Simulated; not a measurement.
AlSi2NH6F2: results and run times by method

AlSi2NH6F2 (SMILES [F][Al]([F])[N]([SiH3])[SiH3]) has 12 atoms, and is taken here as neutral and with spin multiplicity 1. A run at the CCSD(T)/def2-TZVPP level (303 basis functions) took 4.4 min, on 4 threads of an Intel Xeon Platinum 8259CL (Cascade Lake). Every run below took under five minutes.

Neighbour distances: Al–F 1.64 Å, Si–N 1.74 Å, Al–N 1.77 Å, Si–H 1.48 to 1.49 Å. Single points, computed with an electronic-structure code. Each one ran with 4 threads of an Intel Xeon Platinum 8259CL (Cascade Lake).

Method        Basis                       Energy (hartree)  Correlation energy (hartree)  HOMO–LUMO gap (eV)  Dipole (D)  Wall time  Notes
LDA           def2-TZVPP (303 functions)  −1074.70483       –                             4.65                –           1.9 s
revPBE-D4     def2-TZVPP (303 functions)  −1079.58844       –                             4.95                –           2.8 s
B97M-V        def2-TZVPP (303 functions)  −1079.55053       –                             5.35                –           11 s
r²SCAN-D4     def2-TZVPP (303 functions)  −1079.65071       –                             5.54                1.27        6.0 s      also forces
CAM-B3LYP-D4  def2-TZVPP (303 functions)  −1079.80415       –                             9.27                –           6.0 s
HSE06-D4      def2-TZVPP (303 functions)  −1079.19447       –                             6.23                –           5.5 s
PBE0-D4       def2-TZVPP (303 functions)  −1079.22555       –                             7.00                –           4.8 s
PBE-QIDH      def2-TZVPP (303 functions)  −1078.93973       –                             –                   –           8.5 s      18 frozen orbitals
MP2           def2-QZVPP (561 functions)  −1078.16202       −1.12170                      –                   –           33 s       18 frozen orbitals
RPA@PBE       def2-TZVPP (303 functions)  −1078.60568       −1.68964                      –                   –           7.0 s      18 frozen orbitals
CCSD(T)       def2-TZVPP (303 functions)  −1078.11256       −1.11139                      –                   –           4.4 min    18 frozen orbitals

On like hardware and at like settings, PBE-QIDH/def2-TZVPP took about 4.5 times as long as LDA/def2-TZVPP, RPA@PBE/def2-TZVPP about 3.7 times and CCSD(T)/def2-TZVPP about 140 times. No ratio to LDA/def2-TZVPP is drawn for r²SCAN-D4/def2-TZVPP or MP2/def2-QZVPP, since the runs differ in settings.

The CCSD(T)/def2-TZVPP run was launched with:
    dft run in.yaml --threads 4 --pin off --events-out ev --progress --plain --max-ram 11315MiB

Each time is the wall time of a single run on a host shared with other jobs, which makes it rough. The times of the program are those of a development build of December 2026. Unless noted, its times include a search for a lower state from other starts. The results hold for the settings shown, and need not be converged.
